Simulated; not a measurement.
# What LDA and CCSD(T) cost for CH4BNO

CH4BNO (SMILES OC1BN1) has 8 atoms, and is taken here as neutral and with spin multiplicity 1. A run at the CCSD(T)/def2-TZVPP level (180 basis functions) needed 33 s, on 2 threads of an Arm Neoverse V2. Every run below took under a minute.

Neighbour distances include: C–O 1.40 Å, C–N 1.45 Å, B–N 1.35 Å, B–C 1.55 Å. Single points, computed with an electronic-structure code. Hardware for each run: 2 threads of an Arm Neoverse V2.

| Method | Basis | Energy (hartree) | Correlation energy (hartree) | HOMO–LUMO gap (eV) | Dipole (D) | Wall time | Notes |
| --- | --- | --- | --- | --- | --- | --- | --- |
| LDA | def2-TZVPP (180 functions) | −193.75317 | – | 5.09 | – | 0.95 s |  |
| BLYP-D4 | def2-TZVPP (180 functions) | −195.33433 | – | 5.22 | – | 1.6 s |  |
| B97M-V | def2-TZVPP (180 functions) | −195.36008 | – | 5.90 | – | 6.5 s |  |
| r²SCAN-D4 | def2-TZVPP (180 functions) | −195.27401 | – | 5.84 | 2.47 | 3.4 s | also forces |
| HSE06-D4 | def2-TZVPP (180 functions) | −195.15034 | – | 6.82 | – | 2.1 s |  |
| PBE0-D4 | def2-TZVPP (180 functions) | −195.16082 | – | 7.61 | – | 1.7 s |  |
| r²SCAN0-D4 | def2-TZVPP (180 functions) | −195.24942 | – | 8.00 | – | 3.1 s |  |
| PBE-QIDH | def2-TZVPP (180 functions) | −195.12522 | – | – | – | 3.1 s | 4 frozen orbitals |
| MP2 | def2-QZVPP (348 functions) | −195.00095 | −0.75948 | – | – | 11 s | 4 frozen orbitals |
| RPA@PBE | def2-TZVPP (180 functions) | −195.31604 | −1.12344 | – | – | 3.3 s | 4 frozen orbitals |
| CCSD(T) | def2-TZVPP (180 functions) | −194.99064 | −0.75848 | – | – | 33 s | 4 frozen orbitals |

On like hardware and at like settings, PBE-QIDH/def2-TZVPP took about 1.9 times as long as BLYP-D4/def2-TZVPP, RPA@PBE/def2-TZVPP about 2.0 times and CCSD(T)/def2-TZVPP about 20 times. No ratio to BLYP-D4/def2-TZVPP is drawn for r²SCAN-D4/def2-TZVPP or MP2/def2-QZVPP, since the runs differ in settings.

The CCSD(T)/def2-TZVPP run was launched with `dft run in.yaml --threads 2 --pin off --events-out ev --progress --plain --max-ram 4352MiB`.

Times are wall-clock times, each measured once on a host shared with other jobs, which makes it rough. The times of the program are those of a development build of December 2026. Unless noted, its times include a search for a lower state from other starts. The results hold for the settings shown, and need not be converged.
